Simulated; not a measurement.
# The cost of calculations on C2H5BSi

C2H5BSi has 9 atoms, and is taken here as neutral and with spin multiplicity 1. A run at the r²SCAN-D4/def2-SVP level (85 basis functions) finished in 0.75 s, on 2 threads of an Intel Xeon Platinum 8488C (Sapphire Rapids). Every run below took under ten seconds.

Neighbour distances include: Si–C 1.91 Å, B–Si 1.92 Å, C–C 1.53 Å, B–C 1.46 Å. Single points, run with an electronic-structure code. Each one ran with 2 threads of an Intel Xeon Platinum 8488C (Sapphire Rapids).
- r²SCAN-D4 (def2-SVP, 85 functions; no search from other starts): 0.75 s; energy −393.18861 hartree
- HF (STO-3G, 29 functions): 0.10 s; energy −387.55450 hartree

No cost ratio is given, since the runs differ in settings.

The r²SCAN-D4/def2-SVP run was launched with `dft run input.yaml --threads 2 --pin off --max-ram 4350MiB --events-out events.jsonl --progress --plain --runs-dir runs`.

Times are wall-clock times, each measured once on a host shared with other jobs, which makes it rough. The times of the program are those of a development build of December 2026. Unless noted, its times include a search for a lower state from other starts. The results hold for the settings shown, and need not be converged.
